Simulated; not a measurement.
# C5H8AlN: results and run times by method

C5H8AlN (SMILES C=C[CH2][Al]([CH3])[C]#N) has 15 atoms, and is taken here as neutral and with spin multiplicity 3, which need not be its ground state. A run at the PBE0/def2-SVPD level (208 basis functions) took 39 s, on 2 threads of an AMD EPYC (Zen 3). Every run below took under a minute.

Neighbour distances: Al–C 1.94 to 1.96 Å, C–N 1.17 Å, C–C 1.34 to 1.49 Å, C–H 1.09 to 1.11 Å. Single point, computed with an electronic-structure code. Settings: def2-SVPD (208 functions); unrestricted. PBE0 took 39 s on 2 threads of an AMD EPYC (Zen 3). Result: energy −491.70057 hartree.

Another geometry was used too. Neighbour distances: Al–C 1.98 to 2.01 Å, C–N 1.15 Å, C–C 1.33 to 1.49 Å, C–H 1.08 to 1.10 Å. Single point, computed with an electronic-structure code. Settings: def2-SVP (142 functions); unrestricted; no search from other starts. r²SCAN-D4 took 12 s on 2 threads of an AMD EPYC (Zen 3). Result: energy −491.93349 hartree.

The PBE0/def2-SVPD run was launched with `dft run input.yaml --threads 2 --pin off --max-ram 5220MiB --events-out events.jsonl --progress --plain --runs-dir runs`.

Times are wall-clock times, each measured once on a host shared with other jobs, which makes it rough. The times of the program are those of a development build of December 2026. Unless noted, its times include a search for a lower state from other starts. Results belong to these settings; their convergence is not shown here.
